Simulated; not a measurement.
# The cost of calculations on AlAsH

AlAsH has 3 atoms, and is taken here as neutral and with spin multiplicity 2. A run at the CCSD(T)/def2-QZVPP level (189 basis functions) needed 1.7 min, on 1 thread of an Arm Neoverse V1. Every run below took under five minutes.

Neighbour distances: Al–As 2.24 Å, Al–H 1.58 Å. Single points, run with an electronic-structure code.

| Method | Basis | Energy (hartree) | Correlation energy (hartree) | Dipole (D) | Wall time | Hardware | Notes |
| --- | --- | --- | --- | --- | --- | --- | --- |
| LDA | cc-pVDZ (50 functions) | −2474.46870 | – | – | 1.5 s | 1 thread, Intel Xeon Platinum 8488C (Sapphire Rapids) | unrestricted |
| PBE | cc-pVDZ (50 functions) | −2478.35157 | – | – | 1.6 s | 1 thread, Intel Xeon Platinum 8488C (Sapphire Rapids) | unrestricted |
| r²SCAN | cc-pVDZ (50 functions) | −2478.78644 | – | 2.31 | 6.0 s | 1 thread, Intel Xeon Platinum 8488C (Sapphire Rapids) | unrestricted; also forces |
| HF | cc-pVDZ (50 functions) | −2476.63677 | – | – | 4.6 s | 1 thread, Intel Xeon Platinum 8488C (Sapphire Rapids) | unrestricted |
| B3LYP | cc-pVDZ (50 functions) | −2478.88929 | – | – | 4.4 s | 1 thread, Intel Xeon Platinum 8488C (Sapphire Rapids) | unrestricted |
| r²SCANh | cc-pVDZ (50 functions) | −2478.77953 | – | – | 6.0 s | 1 thread, Intel Xeon Platinum 8488C (Sapphire Rapids) | unrestricted |
| ωB97M-V | cc-pVDZ (50 functions) | −2478.68253 | – | 2.61 | 8.5 s | 1 thread, Intel Xeon Platinum 8488C (Sapphire Rapids) | unrestricted; also forces |
| B2PLYP | cc-pVDZ (50 functions) | −2478.28467 | – | – | 2.8 s | 1 thread, Intel Xeon Platinum 8488C (Sapphire Rapids) | 19 frozen orbitals; unrestricted |
| RPA@PBE | cc-pVDZ (50 functions) | −2476.89029 | −0.27841 | – | 2.4 s | 1 thread, Intel Xeon Platinum 8488C (Sapphire Rapids) | 19 frozen orbitals; unrestricted |
| CCSD(T) | cc-pVDZ (50 functions) | −2476.80936 | −0.17573 | – | 7.0 s | 1 thread, Intel Xeon Platinum 8488C (Sapphire Rapids) | 19 frozen orbitals; restricted open-shell; also forces |
| CCSD(T) | def2-TZVPP (104 functions) | −2476.88508 | −0.21575 | – | 12 s | 1 × NVIDIA H100 + 2 threads, AMD EPYC 7R13 (Zen 3) | 19 frozen orbitals; restricted open-shell |
| CCSD(T) | def2-QZVPP (189 functions) | −2476.94875 | −0.22768 | – | 1.7 min | 1 thread, Arm Neoverse V1 | 19 frozen orbitals; restricted open-shell |
| CCSDT | def2-mTZVP (61 functions) | −2476.82384 | −0.16707 | – | 14 s | 1 thread, Intel Xeon Platinum 8488C (Sapphire Rapids) | 19 frozen orbitals; restricted open-shell |
| CCSDT(Q) | cc-pVDZ (50 functions) | −2476.81144 | −0.17467 | – | 25 s | 1 thread, Intel Xeon Platinum 8488C (Sapphire Rapids) | 19 frozen orbitals; unrestricted |

No ratio to PBE/cc-pVDZ is drawn for the higher levels, because of different hardware or settings or searches for a lower state.

The CCSD(T)/def2-QZVPP run was launched with `dft run in.yaml --threads 1 --pin off --events-out ev --progress --plain --max-ram 2393MiB`.

Times are wall-clock times, each measured once on a host shared with other jobs, which makes it rough. Other jobs may have used the GPU too. The times of the program are those of a development build of December 2026. Unless noted, its times include a search for a lower state from other starts. The results hold for the settings shown, and need not be converged.
